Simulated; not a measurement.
# Timings for C4H10FO2Sb: PBE, CCSD(T) and more

C4H10FO2Sb has 18 atoms, and is taken here as neutral and with spin multiplicity 1. A run at the CCSD(T)/def2-TZVPP level finished in 19 s, on one NVIDIA H100 GPU and 4 threads of an AMD EPYC 7R13 (Zen 3). Every run below took under a minute.

Neighbour distances include: Sb–F 1.96 Å, Sb–O 1.96 to 1.97 Å, C–O 1.41 Å, C–C 1.51 Å. Single points, computed with an electronic-structure code. Settings: def2-TZVPP; core potential.

| Method | Energy (hartree) | Dipole (D) | Wall time | Hardware | Notes |
| --- | --- | --- | --- | --- | --- |
| LDA | −645.66542 | 0.82 | 2.1 s | 8 threads, Intel Xeon 6975P-C (Granite Rapids) | also forces |
| PBE-D4 | −648.76721 | 0.83 | 2.7 s | 8 threads, Intel Xeon 6975P-C (Granite Rapids) | also forces |
| B97M-V | −649.15290 | 0.90 | 7.8 s | 8 threads, Intel Xeon 6975P-C (Granite Rapids) | also forces |
| r²SCAN-D4 | −649.11393 | 0.84 | 4.0 s | 8 threads, Intel Xeon 6975P-C (Granite Rapids) | also forces |
| B3LYP-D4 | −649.34321 | 0.93 | 5.0 s | 8 threads, Intel Xeon 6975P-C (Granite Rapids) | also forces |
| PBE0-D4 | −648.79086 | 0.90 | 5.6 s | 8 threads, Intel Xeon 6975P-C (Granite Rapids) | also forces |
| ωB97M-V | −649.03185 | 0.92 | 9.5 s | 8 threads, Intel Xeon 6975P-C (Granite Rapids) | also forces |
| PBE-QIDH | −648.52360 | – | 7.8 s | 8 threads, Intel Xeon 6975P-C (Granite Rapids) |  |
| MP2 | −647.71556 | – | 5.4 s | 8 threads, Intel Xeon 6975P-C (Granite Rapids) |  |
| CCSD(T) | −647.81530 | – | 19 s | 1 × NVIDIA H100 + 4 threads, AMD EPYC 7R13 (Zen 3) |  |

At the same numerical settings on the same kind of machine, r²SCAN-D4 took about 1.4 times as long as PBE-D4, and ωB97M-V about 3.5 times. No ratio to PBE-D4 is drawn for PBE-QIDH, MP2 or CCSD(T), since the runs differ in hardware or settings.

The MP2 run was launched with `dft run input.yaml --threads 8 --pin off --max-ram 18432MiB --backend cpu --events-out ev --progress --plain --runs-dir out`.

Each time is the wall time of a single run on a host shared with other jobs, which makes it rough. Other jobs may have used the GPU too. The program was a development build of December 2026, and later builds may differ in speed. Unless noted, its times include a search for a lower state from other starts. Results belong to these settings; their convergence is not shown here.
